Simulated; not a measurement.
# The cost of calculations on CH3ClSi2

CH3ClSi2 (SMILES [SiH]#C[SiH2]Cl) has 7 atoms, and is taken here as neutral and with spin multiplicity 1. A run at the CCSD(T)/def2-TZVPP level (199 basis functions) took 72 s, on 2 threads of an Intel Xeon Platinum 8259CL (Cascade Lake). Every run below took under five minutes.

Neighbour distances: Si–Cl 2.06 Å, Si–C 1.64 to 1.81 Å, Si–H 1.48 Å. Single points, run with an electronic-structure code. Settings: def2-TZVPP (199 functions). Hardware for each run: 2 threads of an Intel Xeon Platinum 8259CL (Cascade Lake).

| Method | Energy (hartree) | Correlation energy (hartree) | HOMO–LUMO gap (eV) | Wall time | Notes |
| --- | --- | --- | --- | --- | --- |
| PBE-D4 | −1078.52948 | – | – | 3.6 s |  |
| r²SCAN-D4 | −1078.95426 | – | – | 6.5 s |  |
| B3LYP-D4 | −1079.12869 | – | – | 5.5 s |  |
| PBE0-D4 | −1078.61541 | – | 3.87 | 5.5 s |  |
| ωB97M-V | −1078.97346 | – | – | 13 s |  |
| CCSD(T) | −1077.59597 | −0.66330 | – | 72 s | 16 frozen orbitals |

At the same numerical settings on the same kind of machine, r²SCAN-D4 took about 1.8 times as long as PBE-D4, ωB97M-V about 3.6 times and CCSD(T) about 20 times.

The CCSD(T) run was launched with `dft run in.yaml --threads 2 --pin off --events-out ev --progress --plain --max-ram 4352MiB`.

Times are wall-clock times, each measured once on a host shared with other jobs, which makes it rough. The program was a development build of December 2026, and later builds may differ in speed. Unless noted, its times include a search for a lower state from other starts. The results hold for the settings shown, and need not be converged.
